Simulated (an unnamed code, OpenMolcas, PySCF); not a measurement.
The cost of calculations on BAsH4

BAsH4 (SMILES B[AsH2]) has 6 atoms, and is taken here as neutral and with spin multiplicity 1. A run at the CCSD(T)/def2-TZVPP level (135 basis functions) needed 13 s in the unnamed code, on 2 threads of an Arm Neoverse V2.

Neighbour distances: B–As 1.98 Å, As–H 1.51 Å, B–H 1.19 Å. Single points, run with the unnamed code. Each one ran with 2 threads of an Arm Neoverse V2.

Method      Basis                       Energy (hartree)  Correlation energy (hartree)  HOMO–LUMO gap (eV)  Dipole (D)  Wall time  Notes
LDA         def2-TZVPP (135 functions)  −2259.48164       –                             3.44                –           0.70 s
BLYP-D4     def2-TZVPP (135 functions)  −2263.13378       –                             3.52                –           1.4 s
B97M-V      def2-TZVPP (135 functions)  −2262.70037       –                             4.00                –           4.7 s
r²SCAN-D4   def2-TZVPP (135 functions)  −2263.07172       –                             4.07                0.50        2.7 s      also forces
HSE06-D4    def2-TZVPP (135 functions)  −2262.78907       –                             4.69                –           1.6 s
PBE0-D4     def2-TZVPP (135 functions)  −2262.79004       –                             5.47                –           1.4 s
r²SCANh-D4  def2-TZVPP (135 functions)  −2263.06597       –                             4.77                –           2.6 s
B2PLYP      def2-TZVPP (135 functions)  −2262.69681       –                             –                   –           2.5 s      10 frozen orbitals
MP2         def2-QZVPP (266 functions)  −2261.90865       −0.67088                      –                   –           8.0 s      10 frozen orbitals
RPA@PBE     def2-TZVPP (135 functions)  −2261.81384       −0.65653                      –                   –           1.8 s      10 frozen orbitals
CCSD(T)     def2-TZVPP (135 functions)  −2261.61472       −0.42361                      –                   –           13 s       10 frozen orbitals

On like hardware and at like settings, B2PLYP/def2-TZVPP took about 1.8 times as long as BLYP-D4/def2-TZVPP, RPA@PBE/def2-TZVPP about 1.3 times and CCSD(T)/def2-TZVPP about 9.6 times. No ratio to BLYP-D4/def2-TZVPP is drawn for r²SCAN-D4/def2-TZVPP or MP2/def2-QZVPP, since the runs differ in settings.

Another geometry was used too. Neighbour distances: B–As 1.97 Å, As–H 1.50 Å, B–H 1.17 Å. Single points, run with OpenMolcas 26.06. Each run used 1 thread of an Arm Neoverse V2.

Method   Basis                    Energy (hartree)  Correlation energy (hartree)  HOMO–LUMO gap (eV)  Dipole (D)  Notes
B3LYP    6-31G* (58 functions)    −2262.85381       –                             5.46                0.59        Cartesian functions; also forces
B2PLYP   pcseg-2 (129 functions)  −2262.70937       –                             –                   –           10 frozen orbitals
MP2      6-31G** (70 functions)   −2261.24914       −0.36137                      –                   –           10 frozen orbitals; Cartesian functions
CCSD(T)  6-31G** (70 functions)   −2261.27896       −0.39119                      –                   –           10 frozen orbitals; Cartesian functions

No ratio to B3LYP/6-31G* is drawn for B2PLYP/pcseg-2, MP2/6-31G** or CCSD(T)/6-31G**, since the runs differ in settings. MP2/6-31G** gives 92 % of the correlation energy of CCSD(T)/6-31G**.

Another geometry was used too. Neighbour distances: B–As 1.98 Å, As–H 1.50 Å, B–H 1.17 Å. TDDFT calculations with polarisability, run with PySCF 2.14.0 (with in-house routines). Settings: density fitting. Hardware for each run: 1 thread of an Intel Xeon Platinum 8488C (Sapphire Rapids).

Method  Basis                     Lowest singlet excitation (eV)  HOMO–LUMO gap (eV)  Notes
revPBE  cc-pVTZ (129 functions)   4.27                            3.73                1 singlet and 5 triplets
PBE0    def2-SVPD (90 functions)  4.49                            5.68                6 singlets and 2 triplets

The CCSD(T)/def2-TZVPP run was launched with:
    dft run in.yaml --threads 2 --pin off --events-out ev --progress --plain --max-ram 4352MiB

Times are wall-clock times, each measured once on a host shared with other jobs, which makes it rough. The unnamed code was a development build of December 2026, and later builds may differ in speed. Unless noted, its times include a search for a lower state from other starts. Results belong to these settings; their convergence is not shown here.
